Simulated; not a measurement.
# CrO3 at 9 levels of theory: results, times and hardware

CrO3 has 4 atoms, and is taken here with a charge of −1 and with spin multiplicity 4, which need not be its ground state. A run at the RPA@PBE/def2-TZVPD level (168 basis functions) needed 3.0 s, on 4 threads of an Intel Xeon Platinum 8488C (Sapphire Rapids), building on an earlier run. Every run below took under a minute.

Neighbour distances: Cr–O 1.65 to 1.82 Å. Single points, computed with an electronic-structure code. Settings: def2-TZVPD (168 functions); unrestricted; no search from other starts; started from an earlier run. Each one ran with 4 threads of an Intel Xeon Platinum 8488C (Sapphire Rapids).

| Method | Energy (hartree) | Correlation energy (hartree) | Wall time | Notes |
| --- | --- | --- | --- | --- |
| LDA | −1266.51006 | – | 1.1 s |  |
| PBE-D4 | −1269.89453 | – | 1.6 s |  |
| r²SCAN-D4 | −1270.19574 | – | 6.5 s |  |
| HF | −1267.93879 | – | 4.7 s |  |
| HSE06-D4 | −1269.81785 | – | 5.0 s |  |
| PBE0-D4 | −1269.83494 | – | 5.0 s |  |
| ωB97X-V | −1270.05608 | – | 14 s |  |
| MP2 | −1269.03842 | −1.09962 | 5.0 s | 8 frozen orbitals |
| RPA@PBE | −1269.60234 | −1.87066 | 3.0 s | 8 frozen orbitals |

No ratio to PBE-D4 is drawn for the higher levels, because of a start from an earlier run. The highest filled level lies above zero in at least one run, where the extra charge is then held only by the finite basis. ⟨S²⟩ of the unrestricted determinant reaches 4.66, against 3.75 for a pure spin state.

The RPA@PBE run was launched with `dft run in.yaml --threads 4 --pin off --events-out ev --progress --plain --max-ram 3916MiB`.

Times are wall-clock times, each measured once on a shared host, where other jobs can slow it. The times of the program are those of a development build of December 2026. The results hold for the settings shown, and need not be converged.
